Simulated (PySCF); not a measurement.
# SiPH6Br at 2 levels of theory: results, times and hardware

SiPH6Br (SMILES P.[SiH3]Br) has 9 atoms, and is taken here as neutral and with spin multiplicity 1. An NMR calculation at the PBE0/pcSseg-2 level (233 basis functions) finished in 33 s in PySCF, on 1 thread of an Arm Neoverse V1. Every run below took under a minute.

Neighbour distances: Si–Br 2.24 Å, P–H 1.43 Å, Si–H 1.49 Å. No bond of normal length joins SiH3Br and PH3, which come within 3.38 Å. TDDFT calculation with polarisability, run with PySCF 2.14.0 (with in-house routines). Settings: def2-SVPD (137 functions); density fitting. CAM-B3LYP (6 singlets and 2 triplets) took 16 s on 1 thread of an Arm Neoverse V1. Result: lowest singlet excitation 6.62 eV, HOMO–LUMO gap 9.38 eV.

The geometry is the same as above. NMR calculation with field gradients, computed with PySCF 2.14.0 (with in-house routines). Settings: pcSseg-2 (233 functions); density fitting. PBE0 took 33 s on 1 thread of an Arm Neoverse V1. Result: mean H shielding 27.57 ppm, HOMO–LUMO gap 7.28 eV.

Each time is the wall time of a single run on a host shared with other jobs, which makes it rough. The results hold for the settings shown, and need not be converged.
